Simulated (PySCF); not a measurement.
# The cost of calculations on C5H13OP

C5H13OP (SMILES COCCP(C)C) has 20 atoms, and is taken here as neutral and with spin multiplicity 1. A TDDFT calculation at the PBE0/def2-SVPD level (251 basis functions) took 2.0 min in PySCF, on 1 thread of an Intel Xeon at 2.5 GHz.

Neighbour distances: C–P 1.85 to 1.87 Å, C–O 1.40 to 1.41 Å, C–C 1.52 Å, C–H 1.09 to 1.10 Å. TDDFT calculations with polarisability, computed with PySCF 2.14.0 (with in-house routines). Settings: density fitting. Each run used 1 thread of an Intel Xeon at 2.5 GHz.

| Method | Basis | Lowest singlet excitation (eV) | HOMO–LUMO gap (eV) | Wall time | Notes |
| --- | --- | --- | --- | --- | --- |
| BP86 | 6-31G (93 functions) | 6.37 | 6.09 | 47 s | 6 singlets and 5 triplets; Tamm–Dancoff |
| PBE0 | def2-SVPD (251 functions) | 6.06 | 6.97 | 2.0 min | 6 singlets and 2 triplets |

No ratio is drawn from the two times, since the runs differ in settings.

Each time is the wall time of a single run on a host shared with other jobs, which makes it rough. The results hold for the settings shown, and need not be converged.
